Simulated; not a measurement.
# AlSnGeH5F: results and run times by method

AlSnGeH5F has 9 atoms, and is taken here with a charge of +1 and with spin multiplicity 1. A run at the r²SCAN-D4/def2-SVP level (115 basis functions) needed 2.4 s, on 2 threads of an Arm Neoverse V2.

Neighbour distances include: Al–Sn 2.79 Å, Ge–F 2.05 Å, Al–F 1.79 Å, Sn–H 2.00 Å. Single points, run with an electronic-structure code. Hardware for each run: 2 threads of an Arm Neoverse V2.

| Method | Basis | Energy (hartree) | HOMO–LUMO gap (eV) | Wall time | Notes |
| --- | --- | --- | --- | --- | --- |
| r²SCAN-D4 | def2-SVP (115 functions) | −2635.85328 | 2.11 | 2.4 s | no search from other starts; core potential |
| HF | STO-3G (64 functions) | −8354.68270 | – | 0.68 s |  |

No cost ratio is given, since the runs differ in settings.

The r²SCAN-D4/def2-SVP run was launched with `dft run input.yaml --threads 2 --pin off --max-ram 4350MiB --events-out events.jsonl --progress --plain --runs-dir runs`.

Times are wall-clock times, each measured once on a host shared with other jobs, which makes it rough. The program was a development build of December 2026, and later builds may differ in speed. Unless noted, its times include a search for a lower state from other starts. Results belong to these settings; their convergence is not shown here.
